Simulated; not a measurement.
# What r²SCAN and CCSD(T) cost for C4H6Mg

C4H6Mg (SMILES CCC#[C][MgH]) has 11 atoms, and is taken here as neutral and with spin multiplicity 1. A run at the CCSD(T)/def2-SVP level (104 basis functions) took 9.9 s, on 2 threads of an Intel Xeon at 2.7 GHz. Every run below took under a minute.

Neighbour distances: Mg–C 2.02 Å, C–C 1.23 to 1.54 Å, Mg–H 1.69 Å, C–H 1.10 Å. Single points, computed with an electronic-structure code. Each run used 2 threads of an Intel Xeon at 2.7 GHz.
- PBE0 (def2-TZVPD, 237 functions; also forces): 6.9 s; energy −355.79741 hartree, HOMO–LUMO gap 6.47 eV, dipole 0.98 D
- MP2 (def2-TZVPP, 240 functions; 5 frozen orbitals): 5.4 s; energy −355.42387 hartree, correlation energy −0.85184 hartree
- CCSD(T) (def2-SVP, 104 functions; 5 frozen orbitals): 9.9 s; energy −354.97188 hartree, correlation energy −0.64252 hartree

No ratio to PBE0/def2-TZVPD is drawn for MP2/def2-TZVPP or CCSD(T)/def2-SVP, since the runs differ in settings.

Another geometry was used too. Neighbour distances: Mg–C 2.05 Å, C–C 1.21 to 1.53 Å, Mg–H 1.62 Å, C–H 1.09 to 1.10 Å. Single point, computed with an electronic-structure code. Settings: def2-SVP (104 functions); no search from other starts. r²SCAN-D4 took 1.4 s on 2 threads of an Intel Xeon at 2.7 GHz. Result: energy −355.73005 hartree.

The CCSD(T)/def2-SVP run was launched with `dft run input.yaml --threads 2 --pin off --max-ram 4350MiB --events-out events.jsonl --progress --plain --runs-dir runs`.

Each time is the wall time of a single run on a shared host, where other jobs can slow it. The times of the program are those of a development build of December 2026. Unless noted, its times include a search for a lower state from other starts. The results hold for the settings shown, and need not be converged.
